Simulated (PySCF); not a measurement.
# C12H10N4O: results and run times by method

C12H10N4O (SMILES Nc1nc(-c2ccccc2)c2ccc(=O)[nH]n12) has 27 atoms, and is taken here as neutral and with spin multiplicity 1. An NMR calculation at the B3LYP/pcSseg-1 level (339 basis functions) took 6.1 min in PySCF, on 1 thread of an AMD EPYC 9R14 (Zen 4). Every run below took under ten minutes.

Neighbour distances include: C–O 1.21 Å, N–N 1.37 Å, C–N 1.32 to 1.39 Å, C–C 1.35 to 1.45 Å. NMR calculations, computed with PySCF 2.14.0 (with in-house routines). Settings: pcSseg-1 (339 functions); density fitting. Each run used 1 thread of an AMD EPYC 9R14 (Zen 4).

| Method | Mean C shielding (ppm) | Mean H shielding (ppm) | HOMO–LUMO gap (eV) | Wall time | Notes |
| --- | --- | --- | --- | --- | --- |
| PBE | 50.3 | 25.04 | 2.45 | 8.9 min |  |
| B3LYP | 46.0 | 25.19 | 3.74 | 6.1 min |  |
| PBE0 | 51.8 | 24.95 | 4.07 | 6.7 min | also fields on a grid |

No ratio to PBE is drawn for B3LYP or PBE0, because of different settings or possibly different loads on the hosts. A busy host probably lengthened the runs of PBE, B3LYP and PBE0.

Times are wall-clock times, each measured once on a host shared with other jobs, which makes it rough. Results belong to these settings; their convergence is not shown here.
